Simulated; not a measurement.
# Timings for C3H7BFN: r²SCAN, CCSD(T) and more

C3H7BFN (SMILES NBC1CC1F) has 13 atoms, and is taken here as neutral and with spin multiplicity 1. A run at the CCSD(T)/def2-SVP level (119 basis functions) took 16 s, on 2 threads of an Intel Xeon at 2.7 GHz. Every run below took under a minute.

Neighbour distances include: C–F 1.38 Å, C–C 1.48 to 1.54 Å, B–N 1.40 Å, B–C 1.57 Å. Single points, run with an electronic-structure code. Hardware for each run: 2 threads of an Intel Xeon at 2.7 GHz.

| Method | Basis | Energy (hartree) | Correlation energy (hartree) | Wall time | Notes |
| --- | --- | --- | --- | --- | --- |
| MP2 | def2-TZVPP (284 functions) | −297.44070 | −1.06063 | 9.0 s | 6 frozen orbitals |
| CCSD(T) | def2-SVP (119 functions) | −296.96397 | −0.92558 | 16 s | 6 frozen orbitals |

No ratio is drawn from the two times, since the runs differ in settings.

Another geometry was used too. Neighbour distances include: C–F 1.37 Å, C–C 1.48 to 1.52 Å, B–N 1.38 Å, B–C 1.58 Å. Single point, computed with an electronic-structure code. Settings: def2-SVP (119 functions); no search from other starts. r²SCAN-D4 took 1.8 s on 2 threads of an Intel Xeon at 2.7 GHz. Result: energy −297.60084 hartree.

The CCSD(T)/def2-SVP run was launched with `dft run input.yaml --threads 2 --pin off --max-ram 4350MiB --events-out events.jsonl --progress --plain --runs-dir runs`.

Each time is the wall time of a single run on a shared host, where other jobs can slow it. The program was a development build of December 2026, and later builds may differ in speed. Unless noted, its times include a search for a lower state from other starts. Results belong to these settings; their convergence is not shown here.
